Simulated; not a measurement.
# CH3ClFGa: results and run times by method

CH3ClFGa (SMILES [CH3][Ga]([F])[Cl]) has 7 atoms, and is taken here as neutral and with spin multiplicity 3, which need not be its ground state. A run at the PBE0/def2-TZVPD level (204 basis functions) needed 49 s, on 2 threads of an Arm Neoverse V1. Every run below took under a minute.

Neighbour distances: Ga–Cl 2.14 Å, Ga–F 1.75 Å, Ga–C 1.94 Å, C–H 1.10 Å. Single point, computed with an electronic-structure code. Settings: def2-TZVPD (204 functions); unrestricted. PBE0 took 49 s on 2 threads of an Arm Neoverse V1. Result: energy −2524.22030 hartree.

Another geometry was used too. Neighbour distances: Ga–Cl 2.09 Å, Ga–F 1.77 Å, Ga–C 2.03 Å, C–H 1.09 Å. Single point, computed with an electronic-structure code. Settings: def2-SVP (93 functions); unrestricted; no search from other starts. r²SCAN-D4 took 3.6 s on 2 threads of an Arm Neoverse V1. Result: energy −2524.10111 hartree.

The PBE0/def2-TZVPD run was launched with `dft run input.yaml --threads 2 --pin off --max-ram 4350MiB --events-out events.jsonl --progress --plain --runs-dir runs`.

Times are wall-clock times, each measured once on a shared host, where other jobs can slow it. The times of the program are those of a development build of December 2026. Unless noted, its times include a search for a lower state from other starts. The results hold for the settings shown, and need not be converged.
